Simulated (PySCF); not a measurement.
# Timings for C6H11N: ωB97X and PBE0

C6H11N (SMILES CC#CC(C)NC) has 18 atoms, and is taken here as neutral and with spin multiplicity 1. An NMR calculation at the PBE0/pcSseg-1 level (174 basis functions) needed 25 s in PySCF, on 1 thread of an Arm Neoverse V1. Every run below took under five minutes.

Neighbour distances: C–N 1.45 to 1.46 Å, C–C 1.20 to 1.53 Å, N–H 1.02 Å, C–H 1.09 to 1.10 Å. NMR calculations with field gradients, computed with PySCF 2.14.0 (with in-house routines). Settings: density fitting. Hardware for each run: 1 thread of an Arm Neoverse V1.
- PBE0 (pcSseg-1, 174 functions): 25 s; mean C shielding 138.1 ppm, mean H shielding 29.84 ppm, HOMO–LUMO gap 7.72 eV
- ωB97X (ANO-RCC-VDZP, 153 functions): 62 s; mean C shielding 147.9 ppm, mean H shielding 30.07 ppm, HOMO–LUMO gap 10.79 eV

No ratio is drawn from the two times, since the runs differ in settings.

Each time is the wall time of a single run on a host shared with other jobs, which makes it rough. Results belong to these settings; their convergence is not shown here.
